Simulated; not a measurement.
# What HF and r²SCAN cost for C4H7O

C4H7O (SMILES [CH2]C(O)=CC) has 12 atoms, and is taken here as neutral and with spin multiplicity 2. A run at the r²SCAN-D4/def2-SVP level (105 basis functions) took 4.5 s, on 2 threads of an Intel Xeon at 2.5 GHz (Skylake/Cascade Lake). Every run below took under ten seconds.

Neighbour distances: C–O 1.37 Å, C–C 1.37 to 1.48 Å, O–H 0.96 Å, C–H 1.07 to 1.09 Å. Single points, computed with an electronic-structure code. Settings: unrestricted. Hardware for each run: 2 threads of an Intel Xeon at 2.5 GHz (Skylake/Cascade Lake).
- r²SCAN-D4 (def2-SVP, 105 functions; no search from other starts): 4.5 s; energy −231.49310 hartree
- HF (STO-3G, 32 functions): 0.50 s; energy −227.47025 hartree

No cost ratio is given, since the runs differ in settings. ⟨S²⟩ of the unrestricted determinant reaches 1.05, against 0.75 for a pure spin state.

The r²SCAN-D4/def2-SVP run was launched with `dft run input.yaml --threads 2 --pin off --max-ram 4350MiB --events-out events.jsonl --progress --plain --runs-dir runs`.

Each time is the wall time of a single run on a host shared with other jobs, which makes it rough. The times of the program are those of a development build of December 2026. Unless noted, its times include a search for a lower state from other starts. Results belong to these settings; their convergence is not shown here.
